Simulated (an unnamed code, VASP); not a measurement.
CeRu3B2 at 2 levels of theory: results, times and hardware

The system is a crystal of composition CeRu3B2. A run at the r²SCAN level (6 atoms, 5×5×8 k mesh) needed 23 min in VASP, with 1 MPI rank on an AMD EPYC (Zen 5).

Starting cell: 6 atoms, space group P6/mmm, edges of 5.663, 5.663 and 3.109 Å, angles of 90°, 90° and 120°, 14.39 Å³ per atom. Relaxation of cell and atoms, run with the unnamed code. Settings: plane waves to 420 eV with PAW; a 4×4×6 k mesh; no spin polarisation; PBE. Result: relaxed volume 13.32 Å³/atom, no gap.

Another cell: 6 atoms, space group P6/mmm, edges of 5.527, 5.527 and 2.991 Å, angles of 90°, 90° and 120°, 13.19 Å³ per atom. Single point with forces, stress and fields on a grid, run with VASP 6.6.1. Settings: plane waves to 800 eV with PAW (B, Ce, Ru_pv); a 5×5×8 k mesh; no spin polarisation. r²SCAN took 23 min with 1 MPI rank on an AMD EPYC (Zen 5). Result: no gap, pressure −0.5 GPa.

The time of r²SCAN includes a first step with PBE, which took 5.6 min.

Each step of the r²SCAN run was launched with:
    mpirun -np 1 vasp_std > vasp.out

Each time is the wall time of a single run on a host shared with other jobs, which makes it rough. The results hold for the settings shown, and need not be converged.
